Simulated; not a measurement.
# How long does r²SCAN take for La4Pb3?

The system is a crystal of composition La4Pb3. A run at the r²SCAN level (14 atoms, 5×5×5 k mesh) needed 3.7 min, on 1 thread of an Arm Neoverse V1.

Cell: 14 atoms, space group I-43d, edges of 8.596 Å, angles of 109.5°, 34.93 Å³ per atom. Single points with forces and stress, computed with an electronic-structure code. Settings: no spin polarisation.

| Method | Basis | k mesh | Gap (eV) | Pressure (GPa) | Largest force (eV/Å) | Wall time | Hardware | Notes |
| --- | --- | --- | --- | --- | --- | --- | --- | --- |
| PBE | PAW, 420 eV | 4×4×4 | none | 0.3 | 0.057 | 81 s | 1 thread, Intel Xeon at 2.5 GHz (Skylake/Cascade Lake) |  |
| r²SCAN | PAW, 500 eV | 5×5×5 | none | 0.0 | 0.015 | 3.7 min | 1 thread, Arm Neoverse V1 | also populations and field gradients |

No ratio is drawn from the two times, since the runs differ in hardware and settings.

Starting cell: 14 atoms, space group I-43d, edges of 8.503 Å, angles of 109.5°, 33.81 Å³ per atom. Relaxation of cell and atoms, run with an electronic-structure code. Settings: plane waves to 500 eV with PAW (an earlier set); a 5×5×5 k mesh; no spin polarisation. r²SCAN took 2.0 min on 4 threads of an Intel Xeon Platinum 8488C (Sapphire Rapids). Result: relaxed volume 34.94 Å³/atom, no gap.

The r²SCAN (single point) run was launched with `dft run input.yaml --threads 1 --pin off --max-ram 2560MiB --backend cpu --events-out ev --progress --plain --runs-dir out`.

Times are wall-clock times, each measured once on a host shared with other jobs, which makes it rough. The times of the program are those of a development build of December 2026. Results belong to these settings; their convergence is not shown here.
